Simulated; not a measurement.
What PBE and B3LYP cost for ZrH3OCl3

ZrH3OCl3 has 8 atoms, and is taken here as neutral and with spin multiplicity 1. A geometry optimisation at the B3LYP-D4/def2-SVP level (114 basis functions) took 2.2 min, on 2 threads of an Arm Neoverse V1. Every run below took under five minutes.

Neighbour distances at the start include: Zr–Cl 2.35 Å, Zr–O 1.89 Å, Zr–H 1.85 Å, Cl–H 1.34 Å. No bond of normal length joins ZrH2OCl2 and HCl, which come within 1.86 Å. Geometry optimisation, computed with an electronic-structure code. Settings: def2-SVP (114 functions); core potential. B3LYP-D4 took 2.2 min on 2 threads of an Arm Neoverse V1. Result: energy −1504.54946 hartree, dipole 3.11 D.

Neighbour distances at the start include: Zr–Cl 2.35 Å, Zr–O 1.89 Å, Zr–H 1.86 Å, Cl–H 1.34 Å. No bond of normal length joins ZrH2OCl2 and HCl, which come within 1.85 Å. Geometry optimisation, computed with an electronic-structure code. Settings: def2-SVP (114 functions); core potential. PBE-D4 took 44 s on 4 threads of an Arm Neoverse V1. Result: energy −1503.84478 hartree, dipole 3.11 D.

The B3LYP-D4 run was launched with:
    dft run input.yaml --threads 2 --pin off --max-ram 3072MiB --backend cpu --events-out ev --progress --plain --runs-dir out

Each time is the wall time of a single run on a host shared with other jobs, which makes it rough. The times of the program are those of a development build of December 2026. Unless noted, its times include a search for a lower state from other starts. Results belong to these settings; their convergence is not shown here.
